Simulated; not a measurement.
# How long does PBE0 take for C4H6F4?

C4H6F4 (SMILES CC(C)(F)C(F)(F)F) has 14 atoms, and is taken here as neutral and with spin multiplicity 3, which need not be its ground state. A run at the PBE0/def2-SVPD level (220 basis functions) took 2.2 min, on 2 threads of an Intel Xeon at 2.5 GHz (Skylake/Cascade Lake).

Neighbour distances: C–F 1.33 to 1.38 Å, C–C 1.51 to 1.53 Å, C–H 1.10 Å. Single point, run with an electronic-structure code. Settings: def2-SVPD (220 functions); unrestricted. PBE0 took 2.2 min on 2 threads of an Intel Xeon at 2.5 GHz (Skylake/Cascade Lake). Result: energy −554.14348 hartree.

Another geometry was used too. Neighbour distances: C–F 1.34 to 1.39 Å, C–C 1.52 to 1.54 Å, C–H 1.09 Å. Single point, run with an electronic-structure code. Settings: def2-SVP (142 functions); unrestricted; no search from other starts. r²SCAN-D4 took 12 s on 2 threads of an Intel Xeon at 2.5 GHz (Skylake/Cascade Lake). Result: energy −554.41588 hartree.

The PBE0/def2-SVPD run was launched with `dft run input.yaml --threads 2 --pin off --max-ram 5220MiB --events-out events.jsonl --progress --plain --runs-dir runs`.

Times are wall-clock times, each measured once on a host shared with other jobs, which makes it rough. The program was a development build of December 2026, and later builds may differ in speed. Unless noted, its times include a search for a lower state from other starts. The results hold for the settings shown, and need not be converged.
